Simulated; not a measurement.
# The cost of calculations on C2H6Cl3InSe

C2H6Cl3InSe has 13 atoms, and is taken here as neutral and with spin multiplicity 1. A run at the CCSD(T)/def2-SVP level (170 basis functions) finished in 7.5 s, on one NVIDIA H100 GPU and 2 threads of an AMD EPYC 7R13 (Zen 3), building on an earlier run. Every run below took under a minute.

Neighbour distances: In–Se 2.77 Å, In–Cl 2.36 to 2.39 Å, C–Se 1.96 Å, C–H 1.10 Å. Single points, computed with an electronic-structure code. Settings: no search from other starts; core potential; started from an earlier run. Each run used one NVIDIA H100 GPU and 2 threads of an AMD EPYC 7R13 (Zen 3).

| Method | Basis | Energy (hartree) | Correlation energy (hartree) | HOMO–LUMO gap (eV) | Wall time | Notes |
| --- | --- | --- | --- | --- | --- | --- |
| PBE-D4 | def2-TZVP (307 functions) | −4051.34818 | – | 4.09 | 7.0 s |  |
| r²SCAN-D4 | def2-TZVP (307 functions) | −4052.29934 | – | 4.59 | 6.5 s |  |
| PBE0-D4 | def2-TZVP (307 functions) | −4051.54979 | – | 6.15 | 10 s |  |
| B2PLYP | def2-TZVP (307 functions) | −4051.30375 | – | – | 10 s | 30 frozen orbitals |
| MP2 | def2-TZVP (307 functions) | −4048.49921 | −1.45526 | – | 4.5 s | 30 frozen orbitals |
| RPA@PBE | def2-TZVP (307 functions) | −4049.24172 | −2.29920 | – | 4.0 s | 30 frozen orbitals |
| CCSD(T) | def2-SVP (170 functions) | −4047.29192 | −1.10980 | – | 7.5 s | 30 frozen orbitals |

No ratio to PBE-D4/def2-TZVP is drawn for the higher levels, because of different settings or a start from an earlier run.

The CCSD(T)/def2-SVP run was launched with `dft run in.yaml --threads 2 --pin off --events-out ev --progress --plain --max-ram 32768MiB --backend cuda --devices 0, --max-vram 18GiB`.

Each time is the wall time of a single run on a host shared with other jobs, which makes it rough. Other jobs may have used the GPU too. The program was a development build of December 2026, and later builds may differ in speed. Results belong to these settings; their convergence is not shown here.
